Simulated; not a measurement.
# C6H7FN2: results and run times by method

C6H7FN2 (SMILES FCCc1ccncn1) has 16 atoms, and is taken here as neutral and with spin multiplicity 1. A run at the CCSD(T)/def2-SVP level (161 basis functions) finished in 39 s, on 4 threads of an AMD EPYC 9R14 (Zen 4).

Neighbour distances: C–F 1.39 Å, C–N 1.34 to 1.35 Å, C–C 1.40 to 1.53 Å, C–H 1.10 to 1.11 Å. Single points, run with an electronic-structure code. Each run used 4 threads of an AMD EPYC 9R14 (Zen 4).

| Method | Basis | Energy (hartree) | Correlation energy (hartree) | Wall time | Notes |
| --- | --- | --- | --- | --- | --- |
| MP2 | def2-TZVPP (377 functions) | −441.38154 | −1.60096 | 9.0 s | 9 frozen orbitals |
| CCSD(T) | def2-SVP (161 functions) | −440.67272 | −1.39556 | 39 s | 9 frozen orbitals |

No ratio is drawn from the two times, since the runs differ in settings.

Another geometry was used too. Neighbour distances: C–F 1.37 Å, C–N 1.32 to 1.33 Å, C–C 1.39 to 1.53 Å, C–H 1.08 to 1.09 Å. Single point, run with an electronic-structure code. Settings: def2-SVP (161 functions); no search from other starts. r²SCAN-D4 took 1.2 s on 4 threads of an AMD EPYC 9R14 (Zen 4). Result: energy −441.62084 hartree.

The CCSD(T)/def2-SVP run was launched with `dft run input.yaml --threads 4 --pin off --max-ram 7830MiB --events-out events.jsonl --progress --plain --runs-dir runs`.

Each time is the wall time of a single run on a host shared with other jobs, which makes it rough. The program was a development build of December 2026, and later builds may differ in speed. Unless noted, its times include a search for a lower state from other starts. The results hold for the settings shown, and need not be converged.
